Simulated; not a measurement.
NaS: results and run times by method

The system is a crystal of composition NaS. A relaxation of cell and atoms at the r²SCAN+rVV10 level (4 atoms, 6×6×6 k mesh) finished in 45 s, on 2 threads of an AMD EPYC 7R43 (Zen 3). Every run below took under a minute.

Starting cell: 4 atoms, space group Cmcm, edges of 4.978, 4.978 and 4.787 Å, angles of 90°, 90° and 129.2°, 22.98 Å³ per atom. Relaxation of cell and atoms, computed with an electronic-structure code. Further output: fields on a grid. Settings: plane waves to 500 eV with PAW; a 6×6×6 k mesh; no spin polarisation. r²SCAN+rVV10 took 45 s on 2 threads of an AMD EPYC 7R43 (Zen 3). Result: relaxed volume 23.02 Å³/atom, no gap.

Starting cell: 4 atoms, space group Cmc2_1, edges of 3.944, 3.944 and 6.441 Å, angles of 90°, 90° and 119.4°, 21.83 Å³ per atom. Relaxation of cell and atoms, run with an electronic-structure code. Settings: plane waves to 420 eV with PAW; a 6×6×4 k mesh; no spin polarisation. PBEsol took 40 s on 2 threads of an AMD EPYC 7R43 (Zen 3). Result: relaxed volume 22.98 Å³/atom, no gap.

The r²SCAN+rVV10 run was launched with:
    dft run input.yaml --threads 2 --pin off --max-ram 2211MiB --backend cpu --events-out ev --progress --plain --runs-dir out

Each time is the wall time of a single run on a shared host, where other jobs can slow it. The times of the program are those of a development build of December 2026. The results hold for the settings shown, and need not be converged.
